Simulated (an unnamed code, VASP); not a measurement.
# How long does r²SCAN take for AuGa3?

The system is a crystal of composition AuGa3. A run at the r²SCAN level (4 atoms, 8×8×8 k mesh) finished in 2.8 min in VASP, with 1 MPI rank on an AMD EPYC 7R13 (Zen 3).

Starting cell: 4 atoms, space group Pm-3m, edges of 4.178 Å, angles of 90°, 18.23 Å³ per atom. Relaxation of cell and atoms, run with the unnamed code. Settings: plane waves to 420 eV with PAW; a 12×12×12 k mesh; no spin polarisation; PBE. Result: relaxed volume 18.50 Å³/atom, no gap.

Another cell: 4 atoms, space group Pm-3m, edges of 4.079 Å, angles of 90°, 16.97 Å³ per atom. Single point with fields on a grid, run with VASP 6.6.1. Settings: plane waves to 550 eV with PAW (Au, Ga_d); an 8×8×8 k mesh; no spin polarisation. r²SCAN took 2.8 min with 1 MPI rank on an AMD EPYC 7R13 (Zen 3). Result: no gap, pressure 3.3 GPa.

The time of r²SCAN includes a first step with PBE, which took 36 s.

Each step of the r²SCAN run was launched with `mpirun -np 1 vasp_std > vasp.out`.

Each time is the wall time of a single run on a shared host, where other jobs can slow it. Results belong to these settings; their convergence is not shown here.
